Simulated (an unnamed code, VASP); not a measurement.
# PtPb3S4 at 2 levels of theory: results, times and hardware

The system is a crystal of composition PtPb3S4. A relaxation of cell and atoms at the r²SCAN+rVV10 level (8 atoms, 4×4×4 k mesh) took 25 min in VASP, with 1 MPI rank on an AMD EPYC (Zen 5).

Starting cell: 8 atoms, space group Pm-3m, edges of 5.656 Å, angles of 90°, 22.62 Å³ per atom. Relaxation of cell and atoms, computed with VASP 6.6.1. Settings: plane waves to 550 eV with PAW (Pb_d, Pt, S); a 4×4×4 k mesh; no spin polarisation. r²SCAN+rVV10 took 25 min with 1 MPI rank on an AMD EPYC (Zen 5). Result: relaxed volume 23.19 Å³/atom, no gap.

The time of r²SCAN+rVV10 includes a first relaxation with PBE, which took 3.6 min.

Starting cell: 8 atoms, space group Pm-3m, edges of 6.154 Å, angles of 90°, 29.13 Å³ per atom. Relaxation of cell and atoms, run with the unnamed code. Further output: fields on a grid. Settings: plane waves to 420 eV with PAW; a 4×4×4 k mesh; no spin polarisation; PBEsol. Result: relaxed volume 22.62 Å³/atom, no gap.

Each step of the r²SCAN+rVV10 run was launched with `mpirun -np 1 vasp_std > vasp.out`.

Each time is the wall time of a single run on a host shared with other jobs, which makes it rough. The unnamed code was a development build of December 2026. The results hold for the settings shown, and need not be converged.
